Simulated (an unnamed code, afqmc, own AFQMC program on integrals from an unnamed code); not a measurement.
Timings for AlSi2NH8: PBE, CCSD(T) and more

AlSi2NH8 has 12 atoms, and is taken here with a charge of +1 and with spin multiplicity 2. A run at the CCSD(T)/def2-TZVPP level (269 basis functions) finished in 30 s in the unnamed code, on one NVIDIA H100 GPU and 1 thread of an AMD EPYC 7R13 (Zen 3).

Neighbour distances: Si–N 1.76 Å, Al–N 1.81 Å, Si–H 1.49 to 1.50 Å, Al–H 1.58 Å. The geometry need not be a minimum. Single points, computed with the unnamed code. Settings: unrestricted.

Method   Basis                       Energy (hartree)  Correlation energy (hartree)  Wall time  Hardware                                           Notes
PBE      def2-TZVP (190 functions)   −880.20676        –                             26 s       1 thread, AMD EPYC 7R13 (Zen 3)
r²SCAN   def2-TZVP (190 functions)   −880.61408        –                             64 s       1 thread, AMD EPYC 7R13 (Zen 3)
B3LYP    def2-TZVP (190 functions)   −880.80167        –                             31 s       1 thread, AMD EPYC 7R13 (Zen 3)
PBE0     def2-TZVP (190 functions)   −880.29101        –                             29 s       1 thread, AMD EPYC 7R13 (Zen 3)
ωB97M-V  def2-TZVP (190 functions)   −880.61885        –                             59 s       1 thread, AMD EPYC 7R13 (Zen 3)
B2PLYP   def2-TZVP (190 functions)   −880.30646        –                             31 s       1 thread, AMD EPYC 7R13 (Zen 3)                    16 frozen orbitals
MP2      def2-QZVPP (507 functions)  −879.25045        −0.52698                      16 s       1 × NVIDIA H100 + 1 thread, AMD EPYC 7R13 (Zen 3)  16 frozen orbitals
CCSD(T)  def2-TZVPP (269 functions)  −879.27904        −0.58498                      30 s       1 × NVIDIA H100 + 1 thread, AMD EPYC 7R13 (Zen 3)  16 frozen orbitals

No ratio to PBE/def2-TZVP is drawn for the higher levels, because of different hardware or settings or searches for a lower state.

The geometry is the same as above. Single point, run with afqmc (an in-house AFQMC program). Settings: def2-TZVP (190 functions); unrestricted; 23 correlated electrons; integrals made beforehand. AFQMC/CISD (phaseless, with the CISD trial state; statistical error 0.61 millihartree) result: energy −879.25773 hartree.

The CCSD(T)/def2-TZVPP run was launched with:
    dft run in.yaml --threads 1 --pin off --events-out ev --progress --plain --max-ram 24576MiB --backend cuda --devices 0, --max-vram 18GiB

Each time is the wall time of a single run on a shared host, where other jobs can slow it. Other jobs may have used the GPU too. The unnamed code was a development build of December 2026, and later builds may differ in speed. Unless noted, its times include a search for a lower state from other starts. Results belong to these settings; their convergence is not shown here.
